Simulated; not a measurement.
# What r²SCAN and CCSD(T) cost for CH7SeSn

CH7SeSn (SMILES [CH3][SnH2][SeH2+]) has 10 atoms, and is taken here with a charge of +1 and with spin multiplicity 1. A run at the CCSD(T)/def2-SVP level (107 basis functions) needed 11 s, on 2 threads of an Intel Xeon at 2.7 GHz. Every run below took under a minute.

Neighbour distances include: Sn–Se 2.81 Å, Sn–C 2.14 Å, Sn–H 1.71 Å, Se–H 1.48 Å. Single points, run with an electronic-structure code. Settings: core potential. Each run used 2 threads of an Intel Xeon at 2.7 GHz.
- PBE0 (def2-TZVPD, 213 functions; also forces): 7.8 s; energy −2657.58612 hartree, HOMO–LUMO gap 7.34 eV
- MP2 (def2-TZVPP, 227 functions; 14 frozen orbitals): 5.7 s; energy −2655.69480 hartree, correlation energy −0.78677 hartree
- CCSD(T) (def2-SVP, 107 functions; 14 frozen orbitals): 11 s; energy −2655.11779 hartree, correlation energy −0.56337 hartree

No ratio to PBE0/def2-TZVPD is drawn for MP2/def2-TZVPP or CCSD(T)/def2-SVP, since the runs differ in settings.

Another geometry was used too. Neighbour distances include: Sn–Se 2.76 Å, Sn–C 2.17 Å, Sn–H 1.69 to 1.70 Å, Se–H 1.44 Å. Single point, run with an electronic-structure code. Settings: def2-SVP (107 functions); no search from other starts; core potential. r²SCAN-D4 took 1.8 s on 2 threads of an Intel Xeon at 2.7 GHz. Result: energy −2657.61335 hartree.

The CCSD(T)/def2-SVP run was launched with `dft run input.yaml --threads 2 --pin off --max-ram 4350MiB --events-out events.jsonl --progress --plain --runs-dir runs`.

Times are wall-clock times, each measured once on a host shared with other jobs, which makes it rough. The program was a development build of December 2026, and later builds may differ in speed. Unless noted, its times include a search for a lower state from other starts. Results belong to these settings; their convergence is not shown here.
